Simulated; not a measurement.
# CH6HfO3S: results and run times by method

CH6HfO3S (SMILES C[S][Hf]([OH])([OH])[OH]) has 12 atoms, and is taken here as neutral and with spin multiplicity 1. A run at the RPA@PBE/def2-TZVPP level (306 basis functions) finished in 13 s, on 4 threads of an Arm Neoverse V2.

Neighbour distances include: Hf–S 2.46 Å, Hf–O 1.92 to 1.93 Å, C–S 1.83 Å, O–H 0.95 Å. Single points, computed with an electronic-structure code. Hardware for each run: 4 threads of an Arm Neoverse V2.

| Method | Basis | Energy (hartree) | Correlation energy (hartree) | HOMO–LUMO gap (eV) | Dipole (D) | Wall time | Notes |
| --- | --- | --- | --- | --- | --- | --- | --- |
| BLYP-D4 | def2-TZVPP (306 functions) | −713.93211 | – | 4.20 | – | 3.5 s | core potential |
| revPBE-D4 | def2-TZVPP (306 functions) | −713.90333 | – | 4.30 | – | 3.2 s | core potential |
| B97M-V | def2-TZVPP (306 functions) | −713.82939 | – | 4.76 | – | 15 s | core potential |
| r²SCAN-D4 | def2-TZVPP (306 functions) | −713.85962 | – | 4.74 | 3.01 | 8.0 s | core potential; also forces |
| HF | x2c-TZVPPall (347 functions) | −15740.26385 | – | – | 3.18 | 14 s | no search from other starts; scalar-relativistic; also forces |
| HSE06-D4 | def2-TZVPP (306 functions) | −713.53456 | – | 5.54 | – | 5.5 s | core potential |
| PBE0-D4 | def2-TZVPP (306 functions) | −713.55628 | – | 6.30 | – | 5.5 s | core potential |
| ωB97X-V | def2-TZVPP (306 functions) | −713.81945 | – | 10.28 | – | 13 s | core potential |
| B2PLYP | def2-TZVPP (306 functions) | −713.58452 | – | – | – | 9.0 s | 9 frozen orbitals; core potential |
| MP2 | def2-TZVPP (306 functions) | −712.75975 | −1.40361 | – | – | 5.5 s | 9 frozen orbitals; core potential |
| RPA@PBE | def2-TZVPP (306 functions) | −713.43226 | −2.16479 | – | – | 13 s | 9 frozen orbitals; core potential |
| CCSD(T) | def2-SVP (136 functions) | −711.99951 | −1.13236 | – | – | 27 s | 9 frozen orbitals; core potential |

On like hardware and at like settings, B2PLYP/def2-TZVPP took about 2.6 times as long as BLYP-D4/def2-TZVPP, MP2/def2-TZVPP about 1.6 times and RPA@PBE/def2-TZVPP about 3.6 times. No ratio to BLYP-D4/def2-TZVPP is drawn for r²SCAN-D4/def2-TZVPP or CCSD(T)/def2-SVP, since the runs differ in settings.

The RPA@PBE/def2-TZVPP run was launched with `dft run in.yaml --threads 4 --pin off --events-out ev --progress --plain --max-ram 11315MiB`.

Times are wall-clock times, each measured once on a host shared with other jobs, which makes it rough. The times of the program are those of a development build of December 2026. Unless noted, its times include a search for a lower state from other starts. The results hold for the settings shown, and need not be converged.
